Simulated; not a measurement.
# BPH3: results and run times by method

BPH3 has 5 atoms, and is taken here as neutral and with spin multiplicity 4, which need not be its ground state. A run at the CCSDT(Q)/cc-pVDZ level (47 basis functions) finished in 32 s, on 1 thread of an Intel Xeon Platinum 8488C (Sapphire Rapids). Every run below took under a minute.

Neighbour distances: B–P 1.88 Å, P–H 1.42 Å, B–H 1.20 Å. Single points, computed with an electronic-structure code. Settings: unrestricted. Hardware for each run: 1 thread of an Intel Xeon Platinum 8488C (Sapphire Rapids).

| Method | Basis | Energy (hartree) | Correlation energy (hartree) | Dipole (D) | Wall time | Notes |
| --- | --- | --- | --- | --- | --- | --- |
| PBE | cc-pVDZ (47 functions) | −367.58649 | – | – | 0.75 s |  |
| r²SCAN | cc-pVDZ (47 functions) | −367.75323 | – | 2.95 | 1.8 s | also forces |
| HF | cc-pVDZ (47 functions) | −366.98772 | – | – | 0.30 s |  |
| B3LYP | cc-pVDZ (47 functions) | −367.81517 | – | – | 1.1 s |  |
| HSE06 | cc-pVDZ (47 functions) | −367.61688 | – | – | 1.3 s |  |
| ωB97M-V | cc-pVDZ (47 functions) | −367.73309 | – | 3.19 | 4.2 s | also forces |
| PBE-QIDH | cc-pVDZ (47 functions) | −367.51244 | – | – | 1.1 s | 6 frozen orbitals |
| MP2 | cc-pVDZ (47 functions) | −367.16170 | −0.17398 | – | 0.30 s | 6 frozen orbitals |
| RPA@PBE | cc-pVDZ (47 functions) | −367.32896 | −0.36507 | – | 1.6 s | 6 frozen orbitals |
| CCSD(T) | cc-pVDZ (47 functions) | −367.20752 | −0.21980 | – | 3.4 s | 6 frozen orbitals; also forces |
| CCSDT | 6-31G (28 functions) | −367.03429 | −0.11999 | – | 2.1 s | 6 frozen orbitals |
| CCSDT(Q) | cc-pVDZ (47 functions) | −367.20910 | −0.22139 | – | 32 s | 6 frozen orbitals |

No ratio to PBE/cc-pVDZ is drawn for the higher levels, because of different settings or searches for a lower state. CCSDT(Q)/cc-pVDZ lies 1.58 millihartree below CCSD(T)/cc-pVDZ.

The CCSDT(Q)/cc-pVDZ run was launched with `dft run in.yaml --threads 1 --pin off --events-out ev --progress --plain --max-ram 2393MiB`.

Times are wall-clock times, each measured once on a shared host, where other jobs can slow it. The times of the program are those of a development build of December 2026. Unless noted, its times include a search for a lower state from other starts. Results belong to these settings; their convergence is not shown here.
